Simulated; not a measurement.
GaH2O at 12 levels of theory: results, times and hardware

GaH2O has 4 atoms, and is taken here as neutral and with spin multiplicity 6, which need not be its ground state. A run at the CCSDT(Q)/cc-pVDZ level (51 basis functions) took 40 s, on 1 thread of an Intel Xeon Platinum 8375C (Ice Lake).

Neighbour distances: Ga–O 1.93 Å, Ga–H 1.76 Å, O–H 0.97 Å. Single points, run with an electronic-structure code. Settings: unrestricted.

Method    Basis                    Energy (hartree)  Correlation energy (hartree)  Wall time  Hardware                                            Notes
PBE       cc-pVDZ (51 functions)   −2000.43185       –                             1.4 s      1 thread, Intel Xeon Platinum 8375C (Ice Lake)
r²SCAN    cc-pVDZ (51 functions)   −2000.76851       –                             4.0 s      1 thread, Intel Xeon Platinum 8375C (Ice Lake)
HF        cc-pVDZ (51 functions)   −1998.89737       –                             2.7 s      1 thread, Intel Xeon Platinum 8375C (Ice Lake)
B3LYP     cc-pVDZ (51 functions)   −2000.85005       –                             2.3 s      1 thread, Intel Xeon Platinum 8375C (Ice Lake)
PBE0      cc-pVDZ (51 functions)   −2000.47890       –                             2.4 s      1 thread, Intel Xeon Platinum 8375C (Ice Lake)
ωB97M-V   cc-pVDZ (51 functions)   −2000.66321       –                             11 s       1 thread, Intel Xeon Platinum 8375C (Ice Lake)
B2PLYP    cc-pVDZ (51 functions)   −2000.31995       –                             3.4 s      1 thread, Intel Xeon Platinum 8375C (Ice Lake)      15 frozen orbitals
MP2       cc-pVDZ (51 functions)   −1999.06835       −0.17098                      1.2 s      1 thread, Intel Xeon Platinum 8375C (Ice Lake)      15 frozen orbitals
RPA@PBE   cc-pVDZ (51 functions)   −1999.19468       −0.33962                      3.4 s      1 thread, Intel Xeon Platinum 8375C (Ice Lake)      15 frozen orbitals
CCSD(T)   cc-pVDZ (51 functions)   −1999.09304       −0.19567                      7.0 s      1 thread, Intel Xeon Platinum 8375C (Ice Lake)      15 frozen orbitals
CCSD(T)   cc-pVTZ (101 functions)  −1999.25093       −0.25354                      12 s       1 × NVIDIA H100 + 2 threads, AMD EPYC 7R13 (Zen 3)  15 frozen orbitals; also forces
CCSDT     cc-pVDZ (51 functions)   −1999.09377       −0.19638                      30 s       1 thread, Intel Xeon Platinum 8375C (Ice Lake)      15 frozen orbitals
CCSDT(Q)  cc-pVDZ (51 functions)   −1999.09409       −0.19670                      40 s       1 thread, Intel Xeon Platinum 8375C (Ice Lake)      15 frozen orbitals

No ratio to PBE/cc-pVDZ is drawn for the higher levels, because of different hardware or settings or searches for a lower state. CCSDT(Q)/cc-pVDZ lies 1.05 millihartree below CCSD(T)/cc-pVDZ.

The CCSDT(Q)/cc-pVDZ run was launched with:
    dft run in.yaml --threads 1 --pin off --events-out ev --progress --plain --max-ram 2393MiB

Times are wall-clock times, each measured once on a host shared with other jobs, which makes it rough. Other jobs may have used the GPU too. The program was a development build of December 2026, and later builds may differ in speed. Unless noted, its times include a search for a lower state from other starts. Results belong to these settings; their convergence is not shown here.
